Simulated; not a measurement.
Timings for Sr8O8: PBE, RPA@PBE and more

Sr8O8 has 16 atoms, and is taken here as neutral and with spin multiplicity 1. A run at the RPA@PBE/def2-SVP level (296 basis functions) finished in 64 s, on 4 threads of an Arm Neoverse V1, building on an earlier run.

Neighbour distances: Sr–Sr 3.39 to 4.82 Å, Sr–O 2.29 to 2.45 Å. Single points, computed with an electronic-structure code. Settings: no search from other starts. Each run used 4 threads of an Arm Neoverse V1.

Method     Basis                     Energy (hartree)  Correlation energy (hartree)  HOMO–LUMO gap (eV)  Wall time  Notes
PBE-D4     def2-SVP (296 functions)  −847.38978        –                             2.26                31 s       core potential; started from an earlier run; also forces
r²SCAN-D4  def2-SVP (296 functions)  −847.81460        –                             2.74                56 s       core potential; started from an earlier run
HF         STO-3G (216 functions)    −25383.65206      –                             7.28                37 s
PBE0-D4    def2-SVP (296 functions)  −847.26905        –                             3.95                48 s       core potential; started from an earlier run; also forces
MP2        def2-SVP (296 functions)  −844.44427        −2.42127                      –                   38 s       8 frozen orbitals; core potential; started from an earlier run
RPA@PBE    def2-SVP (296 functions)  −845.31579        −3.52258                      –                   64 s       8 frozen orbitals; core potential; started from an earlier run

No ratio to PBE-D4/def2-SVP is drawn for the higher levels, because of different settings or a start from an earlier run.

The RPA@PBE/def2-SVP run was launched with:
    dft run in.yaml --threads 4 --pin off --events-out ev --progress --plain --max-ram 6963MiB

Times are wall-clock times, each measured once on a shared host, where other jobs can slow it. The times of the program are those of a development build of December 2026. Results belong to these settings; their convergence is not shown here.
